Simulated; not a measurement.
# Timings for C4H5B2F: HF and r²SCAN

C4H5B2F (SMILES BC1=CBC(F)=C1) has 12 atoms, and is taken here as neutral and with spin multiplicity 1. A run at the r²SCAN-D4/def2-SVP level (123 basis functions) needed 1.3 s, on 2 threads of an Intel Xeon 6975P-C (Granite Rapids). Every run below took under ten seconds.

Neighbour distances include: C–F 1.35 Å, C–C 1.34 to 1.50 Å, B–C 1.54 to 1.58 Å, C–H 1.08 Å. Single points, run with an electronic-structure code. Hardware for each run: 2 threads of an Intel Xeon 6975P-C (Granite Rapids).

| Method | Basis | Energy (hartree) | HOMO–LUMO gap (eV) | Wall time | Notes |
| --- | --- | --- | --- | --- | --- |
| r²SCAN-D4 | def2-SVP (123 functions) | −304.47151 | 1.29 | 1.3 s | no search from other starts |
| HF | STO-3G (40 functions) | −299.22704 | – | 0.16 s |  |

No cost ratio is given, since the runs differ in settings.

The r²SCAN-D4/def2-SVP run was launched with `dft run input.yaml --threads 2 --pin off --max-ram 5220MiB --events-out events.jsonl --progress --plain --runs-dir runs`.

Times are wall-clock times, each measured once on a shared host, where other jobs can slow it. The program was a development build of December 2026, and later builds may differ in speed. Unless noted, its times include a search for a lower state from other starts. Results belong to these settings; their convergence is not shown here.
